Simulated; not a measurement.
Timings for CH5NaSi: PBE, CCSD(T) and more

CH5NaSi (SMILES C[SiH2][Na]) has 8 atoms, and is taken here as neutral and with spin multiplicity 1. A run at the CCSD(T)/def2-TZVPP level (175 basis functions) finished in 47 s, on 2 threads of an Arm Neoverse V1. Every run below took under a minute.

Neighbour distances: Na–Si 2.77 Å, Si–C 1.91 Å, Si–H 1.51 Å, C–H 1.09 Å. Single points, computed with an electronic-structure code. Settings: def2-TZVPP (175 functions). Hardware for each run: 2 threads of an Arm Neoverse V1.

Method     Energy (hartree)  Correlation energy (hartree)  HOMO–LUMO gap (eV)  Wall time  Notes
PBE-D4     −492.58669        –                             –                   2.8 s
r²SCAN-D4  −492.82522        –                             –                   5.5 s
B3LYP-D4   −492.96223        –                             –                   3.6 s
PBE0-D4    −492.63820        –                             3.42                3.0 s
ωB97M-V    −492.83772        –                             –                   11 s
CCSD(T)    −492.11837        −0.54685                      –                   47 s       7 frozen orbitals

With matching settings and hardware, r²SCAN-D4 took about 2.0 times as long as PBE-D4, ωB97M-V about 4.0 times and CCSD(T) about 17 times.

The CCSD(T) run was launched with:
    dft run in.yaml --threads 2 --pin off --events-out ev --progress --plain --max-ram 4352MiB

Times are wall-clock times, each measured once on a shared host, where other jobs can slow it. The times of the program are those of a development build of December 2026. Unless noted, its times include a search for a lower state from other starts. Results belong to these settings; their convergence is not shown here.
